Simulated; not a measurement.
What HF and r²SCAN cost for CH5BFLiSi

CH5BFLiSi (SMILES [Li][SiH2]CBF) has 10 atoms, and is taken here as neutral and with spin multiplicity 1. A run at the r²SCAN-D4/def2-SVP level (94 basis functions) needed 2.6 s, on 2 threads of an Intel Xeon at 2.5 GHz (Skylake/Cascade Lake).

Neighbour distances include: Si–C 1.99 Å, Li–Si 2.43 Å, B–F 1.34 Å, B–C 1.52 Å. Single points, run with an electronic-structure code. Each run used 2 threads of an Intel Xeon at 2.5 GHz (Skylake/Cascade Lake).

Method     Basis                    Energy (hartree)  Wall time  Notes
r²SCAN-D4  def2-SVP (94 functions)  −462.51667        2.6 s      no search from other starts
HF         STO-3G (34 functions)    −455.70294        0.39 s

No ratio is drawn from the two times, since the runs differ in settings.

The r²SCAN-D4/def2-SVP run was launched with:
    dft run input.yaml --threads 2 --pin off --max-ram 4350MiB --events-out events.jsonl --progress --plain --runs-dir runs

Each time is the wall time of a single run on a shared host, where other jobs can slow it. The times of the program are those of a development build of December 2026. Unless noted, its times include a search for a lower state from other starts. The results hold for the settings shown, and need not be converged.
